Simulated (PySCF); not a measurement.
# How long does B3LYP take for C4H5Se?

C4H5Se (SMILES c1cc[seH+]c1) has 10 atoms, and is taken here with a charge of +1 and with spin multiplicity 1. A run at the B3LYP-D3(BJ)/def2-TZVP level (202 basis functions) finished in 15 s in PySCF, on 1 thread of an Arm Neoverse N1. Every run below took under a minute.

Neighbour distances: C–Se 1.91 Å, C–C 1.34 to 1.46 Å, Se–H 1.48 Å, C–H 1.09 Å. Single points, run with PySCF 2.14.0 (with in-house routines). Settings: def2-TZVP (202 functions); density fitting. Each run used 1 thread of an Arm Neoverse N1.

| Method | Energy (hartree) | HOMO–LUMO gap (eV) | Wall time |
| --- | --- | --- | --- |
| OPBE | −2557.34771 | 3.62 | 30 s |
| PBE-D3(BJ) | −2556.15823 | 3.57 | 31 s |
| B3LYP-D3(BJ) | −2556.76511 | 5.10 | 15 s |
| CAM-B3LYP-D3(BJ) | −2556.74492 | 7.95 | 18 s |
| PBE0-D3(BJ) | −2556.24628 | 5.53 | 15 s |

With matching settings and hardware, PBE0-D3(BJ) took about 0.48 times as long as PBE-D3(BJ). A ratio under one can come from fewer iterations or a quieter host.

Times are wall-clock times, each measured once on a host shared with other jobs, which makes it rough. Results belong to these settings; their convergence is not shown here.
